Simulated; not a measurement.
# The cost of calculations on CH4AlF

CH4AlF has 7 atoms, and is taken here as neutral and with spin multiplicity 1. A run at the CCSD(T)/def2-TZVPP level (160 basis functions) needed 8.0 s, on 4 threads of an Arm Neoverse V1. Every run below took under a minute.

Neighbour distances: Al–F 1.65 Å, Al–C 1.94 Å, Al–H 1.58 Å, C–H 1.09 to 1.10 Å. Single points, run with an electronic-structure code. Hardware for each run: 4 threads of an Arm Neoverse V1.

| Method | Basis | Energy (hartree) | Correlation energy (hartree) | HOMO–LUMO gap (eV) | Wall time | Notes |
| --- | --- | --- | --- | --- | --- | --- |
| BLYP-D4 | def2-TZVPP (160 functions) | −382.90884 | – | – | 0.75 s |  |
| PBE-D4 | def2-TZVPP (160 functions) | −382.63643 | – | – | 0.70 s |  |
| B97M-V | def2-TZVPP (160 functions) | −382.83956 | – | – | 3.1 s |  |
| r²SCAN-D4 | def2-TZVPP (160 functions) | −382.83571 | – | – | 1.4 s |  |
| B3LYP-D4 | def2-TZVPP (160 functions) | −382.96629 | – | – | 0.90 s |  |
| PBE0-D4 | def2-TZVPP (160 functions) | −382.66825 | – | 7.48 | 0.90 s |  |
| ωB97M-V | def2-TZVPP (160 functions) | −382.86007 | – | – | 3.0 s |  |
| PBE-QIDH | def2-TZVPP (160 functions) | −382.56344 | – | – | 1.4 s | 7 frozen orbitals |
| MP2 | def2-QZVPP (304 functions) | −382.27195 | −0.55577 | – | 4.0 s | 7 frozen orbitals |
| RPA@PBE | def2-TZVPP (160 functions) | −382.50987 | −0.84317 | – | 1.4 s | 7 frozen orbitals |
| CCSD(T) | def2-TZVPP (160 functions) | −382.25579 | −0.55408 | – | 8.0 s | 7 frozen orbitals |

At the same numerical settings on the same kind of machine, PBE-QIDH/def2-TZVPP took about 0.43 times as long as B97M-V/def2-TZVPP, RPA@PBE/def2-TZVPP about 0.47 times and CCSD(T)/def2-TZVPP about 2.6 times. A ratio under one can come from fewer iterations or a quieter host. No ratio to B97M-V/def2-TZVPP is drawn for B3LYP-D4/def2-TZVPP, PBE0-D4/def2-TZVPP or MP2/def2-QZVPP, because of different settings or a very short run.

Neighbour distances at the start: Al–F 1.69 Å, Al–C 1.97 Å, Al–H 1.56 Å, C–H 1.11 Å. Geometry optimisations, run with an electronic-structure code.

| Method | Basis | Energy (hartree) | Dipole (D) | Wall time | Hardware |
| --- | --- | --- | --- | --- | --- |
| r²SCAN-D4 | def2-SVP (66 functions) | −382.57357 | 1.78 | 26 s | 1 thread, Intel Xeon Platinum 8259CL (Cascade Lake) |
| PBE0 | def2-SVPD (99 functions) | −382.42098 | 2.09 | 4.8 s | 2 threads, AMD EPYC 9R45 (Zen 5) |

No cost ratio is given, since the runs differ in hardware and settings. A busy host probably lengthened the run of r²SCAN-D4/def2-SVP.

The CCSD(T)/def2-TZVPP run was launched with `dft run in.yaml --threads 4 --pin off --events-out ev --progress --plain --max-ram 9574MiB`.

Times are wall-clock times, each measured once on a shared host, where other jobs can slow it. The program was a development build of December 2026, and later builds may differ in speed. Unless noted, its times include a search for a lower state from other starts. Results belong to these settings; their convergence is not shown here.
